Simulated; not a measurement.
# How long does r²SCAN take for Al2O3?

The system is a crystal of composition Al2O3 with a charge of −1 per cell. A run at the r²SCAN level (5 atoms, 12×12×12 k mesh) needed 17 s, on 1 thread of an Intel Xeon 6975P-C (Granite Rapids).

Cell: 5 atoms, space group R3m, edges of 6.021 Å, angles of 28.9°, 9.00 Å³ per atom. Single points with forces and stress, computed with an electronic-structure code. Settings: a 12×12×12 k mesh; no spin polarisation.

| Method | Basis | Gap (eV) | Largest force (eV/Å) | Wall time | Hardware |
| --- | --- | --- | --- | --- | --- |
| LDA | PAW, 420 eV | none | 1.020 | 21 s | 1 thread, Arm Neoverse V1 |
| PBE | PAW, 420 eV | none | 1.055 | 14 s | 1 thread, Intel Xeon at 2.7 GHz |
| r²SCAN | PAW, 500 eV | none | 1.374 | 17 s | 1 thread, Intel Xeon 6975P-C (Granite Rapids) |

No ratio to PBE is drawn for r²SCAN, since the runs differ in hardware and settings. The forces show that the atoms are well away from equilibrium.

The r²SCAN run was launched with `dft run input.yaml --threads 1 --pin off --max-ram 2560MiB --backend cpu --events-out ev --progress --plain --runs-dir out`.

Times are wall-clock times, each measured once on a host shared with other jobs, which makes it rough. The program was a development build of December 2026, and later builds may differ in speed. The results hold for the settings shown, and need not be converged.
